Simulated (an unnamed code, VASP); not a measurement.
# Rh2CdS4: PBEsol and r²SCAN

The system is a crystal of composition Rh2CdS4. A relaxation of cell and atoms at the r²SCAN+rVV10 level (7 atoms, 6×6×6 k mesh) took 50 s in the unnamed code, on 4 threads of an Arm Neoverse V1.

Starting cell: 7 atoms, space group I422, edges of 5.719 Å, angles of 102.3°, 102.3° and 125°, 19.42 Å³ per atom. Relaxation of cell and atoms, computed with the unnamed code. Settings: plane waves to 500 eV with PAW; a 6×6×6 k mesh; no spin polarisation. r²SCAN+rVV10 took 50 s on 4 threads of an Arm Neoverse V1. Result: relaxed volume 19.88 Å³/atom, no gap.

The cell is the same as at the start above. Single point with forces and stress, computed with VASP 6.6.1. Settings: plane waves to 500 eV with PAW (Cd, Rh_pv, S); a 6×6×6 k mesh; no spin polarisation; PBEsol. Result: no gap, pressure 0.0 GPa, largest force 0.035 eV/Å.

The r²SCAN+rVV10 run was launched with `dft run input.yaml --threads 4 --pin off --max-ram 4608MiB --backend cpu --events-out ev --progress --plain --runs-dir out`.

Each time is the wall time of a single run on a shared host, where other jobs can slow it. The unnamed code was a development build of December 2026, and later builds may differ in speed. Results belong to these settings; their convergence is not shown here.
